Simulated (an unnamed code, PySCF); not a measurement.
# CH3AlFGa: results and run times by method

CH3AlFGa has 7 atoms, and is taken here with a charge of +1 and with spin multiplicity 2. A run at the MP2/pcseg-2 level (179 basis functions) took 1.9 min in PySCF, on 1 thread of an Arm Neoverse V1.

Neighbour distances include: Ga–Al 2.58 Å, Ga–C 2.45 Å, Al–F 1.66 Å, Al–C 1.94 Å. Single point, computed with PySCF 2.14.0. Settings: pcseg-2 (179 functions); unrestricted. MP2 (16 frozen orbitals) took 1.9 min on 1 thread of an Arm Neoverse V1. Result: energy −2304.60376 hartree, correlation energy −0.58413 hartree.

Another geometry was used too. Neighbour distances include: Ga–Al 2.40 Å, Ga–C 2.04 Å, Al–F 1.65 Å, Al–C 1.93 Å. Single point with forces, computed with the unnamed code. Settings: def2-mTZVP (105 functions); unrestricted; SVWN5. Result: energy −2301.73740 hartree.

The MP2/pcseg-2 run was launched with `OMP_NUM_THREADS=1 python calc.py`.

Times are wall-clock times, each measured once on a host shared with other jobs, which makes it rough. The unnamed code was a development build of December 2026. The results hold for the settings shown, and need not be converged.
